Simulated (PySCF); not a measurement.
# The cost of calculations on C5H9F3N2

C5H9F3N2 (SMILES CCCNN=CC(F)(F)F) has 19 atoms, and is taken here as neutral and with spin multiplicity 1. An NMR calculation at the PBE0/pcSseg-1 level (215 basis functions) needed 21 s in PySCF, on 1 thread of an AMD EPYC 9R45 (Zen 5). Every run below took under a minute.

Neighbour distances include: C–F 1.33 to 1.34 Å, N–N 1.31 Å, C–N 1.28 to 1.44 Å, C–C 1.49 to 1.52 Å. NMR calculations, run with PySCF 2.14.0 (with in-house routines). Settings: pcSseg-1 (215 functions); density fitting. Each run used 1 thread of an AMD EPYC 9R45 (Zen 5).

| Method | Mean C shielding (ppm) | Mean H shielding (ppm) | HOMO–LUMO gap (eV) | Wall time | Notes |
| --- | --- | --- | --- | --- | --- |
| PBE0 | 116.7 | 28.56 | 6.26 | 21 s | continuum solvent, chloroform |
| mPW1PW91 | 115.6 | 28.75 | 6.37 | 20 s |  |

No cost ratio is given, since the runs differ in settings.

Each time is the wall time of a single run on a host shared with other jobs, which makes it rough. The results hold for the settings shown, and need not be converged.
